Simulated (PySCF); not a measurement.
# How long does PBE0 take for C5H8OS?

C5H8OS (SMILES CC#CCS(C)=O) has 15 atoms, and is taken here as neutral and with spin multiplicity 1. An NMR calculation at the PBE0/pcSseg-1 level (166 basis functions) needed 20 s in PySCF, on 1 thread of an Arm Neoverse V1. Every run below took under a minute.

Neighbour distances: S–O 1.46 Å, C–S 1.85 to 1.88 Å, C–C 1.20 to 1.45 Å, C–H 1.08 to 1.09 Å. NMR calculations with field gradients, run with PySCF 2.14.0 (with in-house routines). Settings: density fitting. Each one ran with 1 thread of an Arm Neoverse V1.

| Method | Basis | Mean C shielding (ppm) | Mean H shielding (ppm) | HOMO–LUMO gap (eV) | Wall time | Notes |
| --- | --- | --- | --- | --- | --- | --- |
| revPBE | IGLO-II (215 functions) | 132.2 | 29.45 | 4.88 | 23 s | continuum solvent, dichloromethane; also a triplet excitation |
| PBE0 | pcSseg-1 (166 functions) | 132.6 | 29.15 | 6.87 | 20 s |  |

No ratio is drawn from the two times, since the runs differ in settings.

Times are wall-clock times, each measured once on a shared host, where other jobs can slow it. The results hold for the settings shown, and need not be converged.
